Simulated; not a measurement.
C6H6OSe at 3 levels of theory: results, times and hardware

C6H6OSe (SMILES Cc1c[se]cc1C=O) has 14 atoms, and is taken here as neutral and with spin multiplicity 1. A run at the CCSD(T)/def2-SVP level (160 basis functions) finished in 2.3 min, on 2 threads of an Intel Xeon at 2.7 GHz.

Neighbour distances: C–Se 1.85 to 1.88 Å, C–O 1.21 Å, C–C 1.37 to 1.50 Å, C–H 1.09 to 1.12 Å. Single points, computed with an electronic-structure code. Hardware for each run: 2 threads of an Intel Xeon at 2.7 GHz.

Method   Basis                       Energy (hartree)  Correlation energy (hartree)  Wall time  Notes
MP2      def2-TZVPP (349 functions)  −2706.95668       −1.46454                      38 s       16 frozen orbitals
CCSD(T)  def2-SVP (160 functions)    −2706.14720       −1.29806                      2.3 min    16 frozen orbitals

No ratio is drawn from the two times, since the runs differ in settings.

Another geometry was used too. Neighbour distances: C–Se 1.83 to 1.86 Å, C–O 1.21 Å, C–C 1.36 to 1.49 Å, C–H 1.08 to 1.11 Å. Single point, run with an electronic-structure code. Settings: def2-SVP (160 functions); no search from other starts. r²SCAN-D4 took 4.8 s on 2 threads of an Intel Xeon at 2.7 GHz. Result: energy −2708.31175 hartree, HOMO–LUMO gap 3.60 eV.

The CCSD(T)/def2-SVP run was launched with:
    dft run input.yaml --threads 2 --pin off --max-ram 5220MiB --events-out events.jsonl --progress --plain --runs-dir runs

Each time is the wall time of a single run on a shared host, where other jobs can slow it. The program was a development build of December 2026, and later builds may differ in speed. Unless noted, its times include a search for a lower state from other starts. The results hold for the settings shown, and need not be converged.
